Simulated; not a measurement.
How long does CCSD(T) take for C4CuO4?

C4CuO4 has 9 atoms, and is taken here with a charge of +2 and with spin multiplicity 2. A run at the CCSD(T)/def2-SVP level (143 basis functions) took 4.9 min, on 4 threads of an Arm Neoverse N1, building on an earlier run. Every run below took under ten minutes.

Neighbour distances: Cu–C 2.00 Å, C–O 1.12 Å. Single points, run with an electronic-structure code. Settings: unrestricted; no search from other starts. Each one ran with 4 threads of an Arm Neoverse N1.

Method   Basis                      Energy (hartree)  Correlation energy (hartree)  Wall time  Notes
PBE-D4   def2-TZVP (293 functions)  −2092.52222       –                             13 s       started from an earlier run
PBE0-D4  def2-TZVP (293 functions)  −2092.49221       –                             2.2 min
ωB97M-V  def2-TZVP (293 functions)  −2093.06169       –                             96 s       started from an earlier run
CCSD(T)  def2-SVP (143 functions)   −2090.09679       −1.48603                      4.9 min    17 frozen orbitals; started from an earlier run

No ratio to PBE-D4/def2-TZVP is drawn for PBE0-D4/def2-TZVP, ωB97M-V/def2-TZVP or CCSD(T)/def2-SVP, because of different settings or a start from an earlier run.

The CCSD(T)/def2-SVP run was launched with:
    dft run in.yaml --threads 4 --pin off --events-out ev --progress --plain --max-ram 4787MiB

Each time is the wall time of a single run on a shared host, where other jobs can slow it. The program was a development build of December 2026, and later builds may differ in speed. The results hold for the settings shown, and need not be converged.
